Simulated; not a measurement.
# The cost of calculations on CH3SSi

CH3SSi has 6 atoms, and is taken here as neutral and with spin multiplicity 2. A run at the CCSD(T)/def2-TZVPP level (157 basis functions) took 55 s, on 2 threads of an Arm Neoverse V2. Every run below took under a minute.

Neighbour distances include: Si–S 2.14 Å, C–S 1.75 Å, Si–C 1.77 Å, Si–H 1.48 Å. Single points, run with an electronic-structure code. Settings: def2-TZVPP (157 functions); unrestricted. Each one ran with 2 threads of an Arm Neoverse V2.

| Method | Energy (hartree) | Correlation energy (hartree) | Wall time | Notes |
| --- | --- | --- | --- | --- |
| PBE-D4 | −727.20052 | – | 2.6 s |  |
| r²SCAN-D4 | −727.49556 | – | 6.5 s |  |
| B3LYP-D4 | −727.61460 | – | 3.6 s |  |
| PBE0-D4 | −727.26396 | – | 3.4 s |  |
| ωB97M-V | −727.50241 | – | 11 s |  |
| CCSD(T) | −726.55535 | −0.49572 | 55 s | 11 frozen orbitals |

No ratio to PBE-D4 is drawn for the higher levels, because of different settings or searches for a lower state.

The CCSD(T) run was launched with `dft run in.yaml --threads 2 --pin off --events-out ev --progress --plain --max-ram 4352MiB`.

Each time is the wall time of a single run on a host shared with other jobs, which makes it rough. The times of the program are those of a development build of December 2026. Unless noted, its times include a search for a lower state from other starts. The results hold for the settings shown, and need not be converged.
